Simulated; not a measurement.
# C3H3KO: results and run times by method

C3H3KO has 8 atoms, and is taken here as neutral and with spin multiplicity 1. A run at the r²SCAN-D4/def2-SVP level (95 basis functions) finished in 3.9 s, on 2 threads of an Intel Xeon at 2.5 GHz (Skylake/Cascade Lake).

Neighbour distances include: K–O 2.26 Å, K–C 2.53 to 2.82 Å, C–O 1.24 Å, C–C 1.36 to 1.53 Å. Single points, computed with an electronic-structure code. Each run used 2 threads of an Intel Xeon at 2.5 GHz (Skylake/Cascade Lake).
- r²SCAN-D4 (def2-SVP, 95 functions; no search from other starts): 3.9 s; energy −790.85108 hartree, HOMO–LUMO gap 2.67 eV
- HF (STO-3G, 36 functions): 0.47 s; energy −780.74928 hartree

No cost ratio is given, since the runs differ in settings.

The r²SCAN-D4/def2-SVP run was launched with `dft run input.yaml --threads 2 --pin off --max-ram 4350MiB --events-out events.jsonl --progress --plain --runs-dir runs`.

Times are wall-clock times, each measured once on a host shared with other jobs, which makes it rough. The times of the program are those of a development build of December 2026. Unless noted, its times include a search for a lower state from other starts. The results hold for the settings shown, and need not be converged.
